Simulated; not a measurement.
The cost of calculations on Be5Se4

Be5Se4 has 9 atoms, and is taken here as neutral and with spin multiplicity 1. A run at the CCSD(T)/def2-SVP level (173 basis functions) took 2.6 min, on 4 threads of an Arm Neoverse V2, building on an earlier run. Every run below took under five minutes.

Neighbour distances: Be–Se 2.13 to 2.25 Å, Be–Be 2.02 to 2.39 Å. Single points, computed with an electronic-structure code. Settings: no search from other starts; started from an earlier run. Each run used 4 threads of an Arm Neoverse V2.

Method     Basis                      Energy (hartree)  Correlation energy (hartree)  HOMO–LUMO gap (eV)  Dipole (D)  Wall time  Notes
PBE-D4     def2-TZVP (287 functions)  −9678.73346       –                             1.59                1.06        9.0 s      also forces
B97M-V     def2-TZVP (287 functions)  −9678.65602       –                             1.86                –           32 s
r²SCAN-D4  def2-TZVP (287 functions)  −9680.22622       –                             1.99                –           17 s
HSE06-D4   def2-TZVP (287 functions)  −9679.07827       –                             2.43                –           17 s
PBE0-D4    def2-TZVP (287 functions)  −9679.07289       –                             3.17                –           20 s
CCSD(T)    def2-SVP (173 functions)   −9672.74805       −1.12411                      –                   –           2.6 min    36 frozen orbitals

No ratio to PBE-D4/def2-TZVP is drawn for the higher levels, since the runs differ in settings.

The CCSD(T)/def2-SVP run was launched with:
    dft run in.yaml --threads 4 --pin off --events-out ev --progress --plain --max-ram 4787MiB

Each time is the wall time of a single run on a shared host, where other jobs can slow it. The program was a development build of December 2026, and later builds may differ in speed. The results hold for the settings shown, and need not be converged.
